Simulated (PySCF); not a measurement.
Timings for C4H2N2SSe: ωB97X-D and B3LYP

C4H2N2SSe (SMILES N#Cc1sncc1[SeH]) has 10 atoms, and is taken here as neutral and with spin multiplicity 1. A run at the B3LYP/def2-SVP level (144 basis functions) needed 8.8 s in PySCF, on 1 thread of an Arm Neoverse V2. Every run below took under a minute.

Neighbour distances include: C–Se 1.89 Å, N–S 1.62 Å, C–S 1.74 Å, C–N 1.15 to 1.30 Å. NMR calculation, run with PySCF 2.14.0 (with in-house routines). Settings: pcSseg-1 (177 functions); density fitting; continuum solvent, benzene. ωB97X-D took 31 s on 1 thread of an Arm Neoverse V2. Result: mean C shielding 45.0 ppm, mean H shielding 25.07 ppm, HOMO–LUMO gap 8.02 eV.

The geometry is the same as above. Single point, run with PySCF 2.14.0 (with in-house routines). Settings: def2-SVP (144 functions); density fitting; continuum solvent, benzene. B3LYP took 8.8 s on 1 thread of an Arm Neoverse V2. Result: energy −3062.26526 hartree, HOMO–LUMO gap 4.30 eV, dipole 2.38 D.

Times are wall-clock times, each measured once on a host shared with other jobs, which makes it rough. The results hold for the settings shown, and need not be converged.
